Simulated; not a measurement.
# C6H9Cl at 2 levels of theory: results, times and hardware

C6H9Cl (SMILES CC1C=CC1CCl) has 16 atoms, and is taken here as neutral and with spin multiplicity 1. A run at the r²SCAN-D4/def2-SVP level (147 basis functions) took 2.1 s, on 4 threads of an Arm Neoverse V2.

Neighbour distances: C–Cl 1.79 Å, C–C 1.33 to 1.56 Å, C–H 1.07 to 1.09 Å. Single points, run with an electronic-structure code. Hardware for each run: 4 threads of an Arm Neoverse V2.

| Method | Basis | Energy (hartree) | Wall time | Notes |
| --- | --- | --- | --- | --- |
| r²SCAN-D4 | def2-SVP (147 functions) | −693.71282 | 2.1 s | no search from other starts |
| HF | STO-3G (48 functions) | −684.20338 | 0.18 s |  |

No ratio is drawn from the two times, since the runs differ in settings.

The r²SCAN-D4/def2-SVP run was launched with `dft run input.yaml --threads 4 --pin off --max-ram 7830MiB --events-out events.jsonl --progress --plain --runs-dir runs`.

Each time is the wall time of a single run on a host shared with other jobs, which makes it rough. The program was a development build of December 2026, and later builds may differ in speed. Unless noted, its times include a search for a lower state from other starts. Results belong to these settings; their convergence is not shown here.
